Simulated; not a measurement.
# HfN3H6Br at 2 levels of theory: results, times and hardware

HfN3H6Br has 11 atoms, and is taken here as neutral and with spin multiplicity 3, which need not be its ground state. A run at the PBE0/def2-SVPD level (184 basis functions) finished in 4.0 min, on 2 threads of an Intel Xeon Platinum 8259CL (Cascade Lake). Every run below took under five minutes.

Neighbour distances: Hf–Br 2.55 Å, Hf–N 2.02 Å, N–H 1.02 Å. Single point, run with an electronic-structure code. Settings: def2-SVPD (184 functions); unrestricted; core potential. PBE0 took 4.0 min on 2 threads of an Intel Xeon Platinum 8259CL (Cascade Lake). Result: energy −2789.12151 hartree.

Another geometry was used too. Neighbour distances: Hf–Br 2.52 Å, Hf–N 2.02 to 2.03 Å, N–H 1.02 Å. Single point, run with an electronic-structure code. Settings: def2-SVP (136 functions); unrestricted; no search from other starts; core potential. r²SCAN-D4 took 9.3 s on 2 threads of an Intel Xeon Platinum 8259CL (Cascade Lake). Result: energy −2789.54946 hartree.

The PBE0/def2-SVPD run was launched with `dft run input.yaml --threads 2 --pin off --max-ram 6090MiB --events-out events.jsonl --progress --plain --runs-dir runs`.

Times are wall-clock times, each measured once on a host shared with other jobs, which makes it rough. The program was a development build of December 2026, and later builds may differ in speed. Unless noted, its times include a search for a lower state from other starts. The results hold for the settings shown, and need not be converged.
